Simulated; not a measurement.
# Timings for CH3GeNO: LDA, CCSD(T) and more

CH3GeNO (SMILES O[C]1=[N][GeH2]1) has 7 atoms, and is taken here as neutral and with spin multiplicity 1. A run at the CCSD(T)/def2-TZVPP level (183 basis functions) needed 86 s, on 2 threads of an Arm Neoverse V1. Every run below took under five minutes.

Neighbour distances include: Ge–N 1.94 Å, Ge–C 1.86 Å, C–O 1.32 Å, C–N 1.26 Å. Single points, run with an electronic-structure code. Each one ran with 2 threads of an Arm Neoverse V1.

| Method | Basis | Energy (hartree) | Correlation energy (hartree) | HOMO–LUMO gap (eV) | Dipole (D) | Wall time | Notes |
| --- | --- | --- | --- | --- | --- | --- | --- |
| LDA | def2-TZVPP (183 functions) | −2242.40464 | – | 4.08 | – | 1.2 s |  |
| BLYP-D4 | def2-TZVPP (183 functions) | −2246.92445 | – | 4.03 | – | 1.9 s |  |
| B97M-V | def2-TZVPP (183 functions) | −2246.47573 | – | 4.48 | – | 9.0 s |  |
| r²SCAN-D4 | def2-TZVPP (183 functions) | −2246.79791 | – | 4.52 | 0.96 | 5.5 s | also forces |
| CAM-B3LYP-D4 | def2-TZVPP (183 functions) | −2246.94532 | – | 8.25 | – | 3.6 s |  |
| HSE06-D4 | def2-TZVPP (183 functions) | −2246.43813 | – | 5.25 | – | 3.6 s |  |
| PBE0-D4 | def2-TZVPP (183 functions) | −2246.44569 | – | 6.02 | – | 3.0 s |  |
| B2PLYP | def2-TZVPP (183 functions) | −2246.40223 | – | – | – | 5.5 s | 12 frozen orbitals |
| MP2 | def2-QZVPP (350 functions) | −2245.48986 | −1.15383 | – | – | 24 s | 12 frozen orbitals |
| RPA@PBE | def2-TZVPP (183 functions) | −2245.52478 | −1.30265 | – | – | 6.0 s | 12 frozen orbitals |
| CCSD(T) | def2-TZVPP (183 functions) | −2245.17859 | −0.89236 | – | – | 86 s | 12 frozen orbitals |

With matching settings and hardware, B2PLYP/def2-TZVPP took about 4.6 times as long as LDA/def2-TZVPP, RPA@PBE/def2-TZVPP about 5.0 times and CCSD(T)/def2-TZVPP about 71 times. No ratio to LDA/def2-TZVPP is drawn for r²SCAN-D4/def2-TZVPP or MP2/def2-QZVPP, since the runs differ in settings.

The CCSD(T)/def2-TZVPP run was launched with `dft run in.yaml --threads 2 --pin off --events-out ev --progress --plain --max-ram 4352MiB`.

Times are wall-clock times, each measured once on a shared host, where other jobs can slow it. The times of the program are those of a development build of December 2026. Unless noted, its times include a search for a lower state from other starts. The results hold for the settings shown, and need not be converged.
